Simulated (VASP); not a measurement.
# How long does r²SCAN take for ZnGaAs2?

The system is a crystal of composition ZnGaAs2. A relaxation of cell and atoms at the r²SCAN level (8 atoms, 4×4×4 k mesh) needed 26 min in VASP, with 1 MPI rank on an Intel Xeon 6975P-C (Granite Rapids).

Starting cell: 8 atoms, space group I-42d, edges of 5.630, 5.630 and 6.895 Å, angles of 65.9°, 65.9° and 90°, 22.31 Å³ per atom. Relaxations of cell and atoms, run with VASP 6.6.1. Settings: plane waves to 600 eV with PAW (As, Ga_d, Zn); a 4×4×4 k mesh; no spin polarisation.

| Method | Relaxed volume (Å³/atom) | Gap (eV) | Wall time | Hardware |
| --- | --- | --- | --- | --- |
| LDA | 21.57 | none | 8.7 min | 1 MPI rank, Intel Xeon Platinum 8375C (Ice Lake) |
| r²SCAN | 22.45 | none | 26 min | 1 MPI rank, Intel Xeon 6975P-C (Granite Rapids) |

No cost ratio is given, since the runs differ in hardware and settings. The cell relaxes to 22.45 Å³ per atom with r²SCAN, against 21.57 with LDA. The time of r²SCAN includes a first step with PBE, which took 61 s.

Each step of the r²SCAN run was launched with `mpirun -np 1 vasp_std > vasp.out`.

Each time is the wall time of a single run on a shared host, where other jobs can slow it. The results hold for the settings shown, and need not be converged.
